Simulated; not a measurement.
# CH3BClLi: results and run times by method

CH3BClLi has 7 atoms, and is taken here as neutral and with spin multiplicity 1. A run at the r²SCAN-D4/def2-SVP level (70 basis functions) took 1.4 s, on 2 threads of an Arm Neoverse V1. Every run below took under ten seconds.

Neighbour distances include: B–Cl 1.80 Å, Li–Cl 2.34 Å, B–C 1.58 Å, Li–B 1.97 Å. Single points, run with an electronic-structure code. Hardware for each run: 2 threads of an Arm Neoverse V1.

| Method | Basis | Energy (hartree) | Wall time | Notes |
| --- | --- | --- | --- | --- |
| r²SCAN-D4 | def2-SVP (70 functions) | −532.20111 | 1.4 s | no search from other starts |
| HF | STO-3G (27 functions) | −525.44983 | 0.10 s |  |

No ratio is drawn from the two times, since the runs differ in settings.

The r²SCAN-D4/def2-SVP run was launched with `dft run input.yaml --threads 2 --pin off --max-ram 4350MiB --events-out events.jsonl --progress --plain --runs-dir runs`.

Times are wall-clock times, each measured once on a host shared with other jobs, which makes it rough. The times of the program are those of a development build of December 2026. Unless noted, its times include a search for a lower state from other starts. The results hold for the settings shown, and need not be converged.
